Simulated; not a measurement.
# Timings for GdH12O6: PBE, RPA@PBE and more

GdH12O6 has 19 atoms, and is taken here with a charge of +3 and with spin multiplicity 8, which need not be its ground state. A run at the RPA@PBE/def2-SVP level (222 basis functions) took 26 s, on 4 threads of an Arm Neoverse V1, building on an earlier run. Every run below took under a minute.

Neighbour distances: Gd–O 2.36 Å, O–H 0.99 Å. Single points, run with an electronic-structure code. Settings: unrestricted; no search from other starts; core potential; started from an earlier run. Hardware for each run: 4 threads of an Arm Neoverse V1.

| Method | Basis | Energy (hartree) | Correlation energy (hartree) | Wall time | Notes |
| --- | --- | --- | --- | --- | --- |
| PBE-D4 | def2-SVP (222 functions) | −1222.52548 | – | 8.0 s |  |
| r²SCAN-D4 | def2-TZVP (351 functions) | −1223.23969 | – | 33 s | also forces |
| PBE0-D4 | def2-SVP (222 functions) | −1222.45529 | – | 15 s |  |
| MP2 | def2-SVP (222 functions) | −1220.56964 | −2.02774 | 15 s | 10 frozen orbitals |
| RPA@PBE | def2-SVP (222 functions) | −1221.33566 | −2.90165 | 26 s | 10 frozen orbitals |

No ratio to PBE-D4/def2-SVP is drawn for the higher levels, because of different settings or a start from an earlier run.

The RPA@PBE/def2-SVP run was launched with `dft run in.yaml --threads 4 --pin off --events-out ev --progress --plain --max-ram 6963MiB`.

Times are wall-clock times, each measured once on a host shared with other jobs, which makes it rough. The times of the program are those of a development build of December 2026. Results belong to these settings; their convergence is not shown here.
